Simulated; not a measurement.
# Hg3Se4 at 3 levels of theory: results, times and hardware

Hg3Se4 has 7 atoms, and is taken here as neutral and with spin multiplicity 3, which need not be its ground state. A run at the PBE0-D4/def2-SVP level (224 basis functions) finished in 28 s, on 4 threads of an Arm Neoverse V2.

Neighbour distances: Hg–Se 2.51 to 2.52 Å, Se–Se 2.38 Å. Single points, computed with an electronic-structure code. Settings: def2-SVP (224 functions); unrestricted; no search from other starts; core potential. Each one ran with 4 threads of an Arm Neoverse V2.

| Method | Energy (hartree) | Wall time | Notes |
| --- | --- | --- | --- |
| PBE-D4 | −10064.29451 | 19 s | started from an earlier run |
| r²SCAN-D4 | −10065.79247 | 30 s | started from an earlier run |
| PBE0-D4 | −10064.46419 | 28 s |  |

No ratio to PBE-D4 is drawn for r²SCAN-D4 or PBE0-D4, because of different settings or a start from an earlier run.

The PBE0-D4 run was launched with `dft run in.yaml --threads 4 --pin off --events-out ev --progress --plain --max-ram 4787MiB`.

Times are wall-clock times, each measured once on a host shared with other jobs, which makes it rough. The times of the program are those of a development build of December 2026. The results hold for the settings shown, and need not be converged.
